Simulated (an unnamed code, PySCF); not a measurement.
# C5H7N3: results and run times by method

C5H7N3 (SMILES C=Cc1nnc(C)[nH]1) has 15 atoms, and is taken here as neutral and with spin multiplicity 1. A run at the CCSD(T)/def2-SVP level (147 basis functions) took 38 s in the unnamed code, on 4 threads of an Arm Neoverse V2.

Neighbour distances include: N–N 1.37 Å, C–N 1.33 to 1.38 Å, C–C 1.35 to 1.49 Å, N–H 1.02 Å. Single points, run with the unnamed code. Hardware for each run: 4 threads of an Arm Neoverse V2.

| Method | Basis | Energy (hartree) | Correlation energy (hartree) | Wall time | Notes |
| --- | --- | --- | --- | --- | --- |
| MP2 | def2-TZVPP (346 functions) | −358.26250 | −1.40917 | 10 s | 8 frozen orbitals |
| CCSD(T) | def2-SVP (147 functions) | −357.70170 | −1.25107 | 38 s | 8 frozen orbitals |

No cost ratio is given, since the runs differ in settings.

Another geometry was used too. Neighbour distances include: N–N 1.34 Å, C–N 1.30 to 1.37 Å, C–C 1.33 to 1.48 Å, N–H 1.01 Å. NMR calculation with field gradients, computed with PySCF 2.14.0 (with in-house routines). Settings: pcSseg-1 (171 functions); density fitting; PBE0. Result: mean C shielding 71.9 ppm, mean H shielding 26.69 ppm, HOMO–LUMO gap 5.67 eV.

Neighbour distances include: N–N 1.34 Å, C–N 1.30 to 1.37 Å, C–C 1.33 to 1.48 Å, N–H 1.01 Å. Single point, computed with the unnamed code. Settings: def2-SVP (147 functions); no search from other starts. r²SCAN-D4 took 2.1 s on 4 threads of an Arm Neoverse V2. Result: energy −358.50010 hartree.

The CCSD(T)/def2-SVP run was launched with `dft run input.yaml --threads 4 --pin off --max-ram 7830MiB --events-out events.jsonl --progress --plain --runs-dir runs`.

Times are wall-clock times, each measured once on a host shared with other jobs, which makes it rough. The unnamed code was a development build of December 2026, and later builds may differ in speed. Unless noted, its times include a search for a lower state from other starts. The results hold for the settings shown, and need not be converged.
